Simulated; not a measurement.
# C3H4Cl2Si at 11 levels of theory: results, times and hardware

C3H4Cl2Si (SMILES C#C[Si](C)(Cl)Cl) has 10 atoms, and is taken here as neutral and with spin multiplicity 1. A run at the CCSD(T)/def2-TZVPP level (275 basis functions) finished in 3.5 min, on 4 threads of an Arm Neoverse V2.

Neighbour distances: Si–Cl 2.05 Å, Si–C 1.81 to 1.84 Å, C–C 1.21 Å, C–H 1.07 to 1.09 Å. Single points, computed with an electronic-structure code. Each run used 4 threads of an Arm Neoverse V2.

| Method | Basis | Energy (hartree) | Correlation energy (hartree) | HOMO–LUMO gap (eV) | Dipole (D) | Wall time | Notes |
| --- | --- | --- | --- | --- | --- | --- | --- |
| LDA | def2-TZVPP (275 functions) | −1321.54444 | – | 5.75 | – | 2.8 s |  |
| BLYP-D4 | def2-TZVPP (275 functions) | −1326.73071 | – | 5.82 | – | 3.5 s |  |
| B97M-V | def2-TZVPP (275 functions) | −1326.46653 | – | 6.43 | – | 12 s |  |
| r²SCAN-D4 | def2-TZVPP (275 functions) | −1326.61624 | – | 6.34 | 2.21 | 7.0 s | also forces |
| HSE06-D4 | def2-TZVPP (275 functions) | −1326.17904 | – | 7.25 | – | 8.0 s |  |
| PBE0-D4 | def2-TZVPP (275 functions) | −1326.20829 | – | 8.04 | – | 6.0 s |  |
| r²SCAN0-D4 | def2-TZVPP (275 functions) | −1326.59331 | – | 8.36 | – | 9.0 s |  |
| PBE-QIDH | def2-TZVPP (275 functions) | −1325.93295 | – | – | – | 8.0 s | 18 frozen orbitals |
| MP2 | def2-QZVPP (501 functions) | −1325.10840 | −1.04489 | – | – | 35 s | 18 frozen orbitals |
| RPA@PBE | def2-TZVPP (275 functions) | −1325.53959 | −1.57972 | – | – | 8.5 s | 18 frozen orbitals |
| CCSD(T) | def2-TZVPP (275 functions) | −1325.09106 | −1.06675 | – | – | 3.5 min | 18 frozen orbitals |

At the same numerical settings on the same kind of machine, PBE-QIDH/def2-TZVPP took about 2.9 times as long as LDA/def2-TZVPP, RPA@PBE/def2-TZVPP about 3.1 times and CCSD(T)/def2-TZVPP about 76 times. No ratio to LDA/def2-TZVPP is drawn for r²SCAN-D4/def2-TZVPP or MP2/def2-QZVPP, since the runs differ in settings.

The CCSD(T)/def2-TZVPP run was launched with `dft run in.yaml --threads 4 --pin off --events-out ev --progress --plain --max-ram 10444MiB`.

Times are wall-clock times, each measured once on a host shared with other jobs, which makes it rough. The program was a development build of December 2026, and later builds may differ in speed. Unless noted, its times include a search for a lower state from other starts. Results belong to these settings; their convergence is not shown here.
